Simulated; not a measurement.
# CH6GeO4 at 2 levels of theory: results, times and hardware

CH6GeO4 (SMILES OC(O)(O)[O][GeH3]) has 12 atoms, and is taken here as neutral and with spin multiplicity 1. A run at the r²SCAN-D4/def2-SVP level (132 basis functions) took 2.9 s, on 2 threads of an Arm Neoverse V2. Every run below took under ten seconds.

Neighbour distances: Ge–O 1.79 Å, C–O 1.35 to 1.39 Å, Ge–H 1.49 to 1.50 Å, O–H 0.96 to 0.97 Å. Single points, computed with an electronic-structure code. Each run used 2 threads of an Arm Neoverse V2.

| Method | Basis | Energy (hartree) | HOMO–LUMO gap (eV) | Wall time | Notes |
| --- | --- | --- | --- | --- | --- |
| r²SCAN-D4 | def2-SVP (132 functions) | −2418.94479 | 7.11 | 2.9 s | no search from other starts |
| HF | STO-3G (49 functions) | −2388.04842 | – | 0.33 s |  |

No cost ratio is given, since the runs differ in settings.

The r²SCAN-D4/def2-SVP run was launched with `dft run input.yaml --threads 2 --pin off --max-ram 6090MiB --events-out events.jsonl --progress --plain --runs-dir runs`.

Each time is the wall time of a single run on a host shared with other jobs, which makes it rough. The times of the program are those of a development build of December 2026. Unless noted, its times include a search for a lower state from other starts. Results belong to these settings; their convergence is not shown here.
